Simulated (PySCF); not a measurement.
# The cost of calculations on C6H6FO2

C6H6FO2 (SMILES CC=CC(=CF)C(=O)[O-]) has 15 atoms, and is taken here with a charge of −1 and with spin multiplicity 1. A TDDFT calculation at the PBE0/def2-SVPD level (237 basis functions) needed 57 s in PySCF, on 1 thread of an Intel Xeon Platinum 8488C (Sapphire Rapids). Every run below took under a minute.

Neighbour distances: C–F 1.39 Å, C–O 1.23 Å, C–C 1.32 to 1.60 Å, C–H 1.08 to 1.09 Å. TDDFT calculations with polarisability, run with PySCF 2.14.0 (with in-house routines). Settings: density fitting. Each run used 1 thread of an Intel Xeon Platinum 8488C (Sapphire Rapids).

| Method | Basis | Lowest singlet excitation (eV) | HOMO–LUMO gap (eV) | Wall time | Notes |
| --- | --- | --- | --- | --- | --- |
| B3LYP | 6-311G** (198 functions) | 4.79 | 5.57 | 30 s | 1 singlet and 5 triplets; continuum solvent, chloroform |
| PBE0 | def2-SVPD (237 functions) | 4.55 | 5.56 | 57 s | 6 singlets and 2 triplets; also fields on a grid |

No cost ratio is given, since the runs differ in settings.

Each time is the wall time of a single run on a shared host, where other jobs can slow it. Results belong to these settings; their convergence is not shown here.
